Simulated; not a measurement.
# PdP2: results and run times by method

The system is a crystal of composition PdP2. A relaxation of cell and atoms at the r²SCAN+rVV10 level (6 atoms, 8×8×4 k mesh) took 77 s, on 2 threads of an Intel Xeon Platinum 8488C (Sapphire Rapids). Every run below took under five minutes.

Starting cell: 6 atoms, space group C2/m, edges of 3.855, 3.855 and 8.379 Å, angles of 95.3°, 95.3° and 48.2°, 15.39 Å³ per atom. Relaxation of cell and atoms, run with an electronic-structure code. Settings: plane waves to 500 eV with PAW; an 8×8×4 k mesh; no spin polarisation. r²SCAN+rVV10 took 77 s on 2 threads of an Intel Xeon Platinum 8488C (Sapphire Rapids). Result: relaxed volume 15.64 Å³/atom, no gap.

Starting cell: 6 atoms, space group C2/m, edges of 3.767, 3.767 and 8.521 Å, angles of 103.5°, 103.5° and 60.1°, 16.83 Å³ per atom. Relaxation of cell and atoms, computed with an electronic-structure code. Further output: fields on a grid. Settings: plane waves to 420 eV with PAW; a 6×6×4 k mesh; no spin polarisation. PBEsol took 52 s on 2 threads of an Intel Xeon Platinum 8488C (Sapphire Rapids). Result: relaxed volume 15.39 Å³/atom, no gap.

The r²SCAN+rVV10 run was launched with `dft run input.yaml --threads 2 --pin off --max-ram 2211MiB --backend cpu --events-out ev --progress --plain --runs-dir out`.

Each time is the wall time of a single run on a host shared with other jobs, which makes it rough. The times of the program are those of a development build of December 2026. Results belong to these settings; their convergence is not shown here.
